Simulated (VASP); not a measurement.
# Sr4Zn2N4: results and run times by method

The system is a slab of composition Sr4Zn2N4. A run at the r²SCAN level (10 atoms, 5×3×1 k mesh) needed 36 min in VASP, with 1 MPI rank on an Intel Xeon Platinum 8259CL (Cascade Lake).

Cell: 10 atoms, edges of 3.857, 3.857 and 25.583 Å, angles of 90°. Single point with forces, stress and fields on a grid, computed with VASP 6.6.1. Settings: plane waves to 520 eV with PAW (N, Sr_sv, Zn); a 7×7×1 k mesh; no spin polarisation. PBE took 5.9 min with 1 MPI rank on an Intel Xeon Platinum 8488C (Sapphire Rapids). Result: gap 0.17 eV, largest force 0.458 eV/Å.

Another structure of this composition: 10 atoms, edges of 3.977, 7.128 and 17.274 Å, angles of 90°, 90° and 72.3°. Single point with forces, stress and fields on a grid, run with VASP 6.6.1. Settings: plane waves to 580 eV with PAW (N, Sr_sv, Zn); a 5×3×1 k mesh; no spin polarisation. r²SCAN took 36 min with 1 MPI rank on an Intel Xeon Platinum 8259CL (Cascade Lake). Result: gap 0.03 eV, largest force 2.975 eV/Å.

The forces show that the atoms are well away from equilibrium. The time of r²SCAN includes a first step with PBE, which took 9.8 min.

Each step of the r²SCAN run was launched with `mpirun -np 1 vasp_std > vasp.out`.

Times are wall-clock times, each measured once on a host shared with other jobs, which makes it rough. Gaps lie between the cell's highest filled and lowest empty level on the k mesh. Results belong to these settings; their convergence is not shown here.
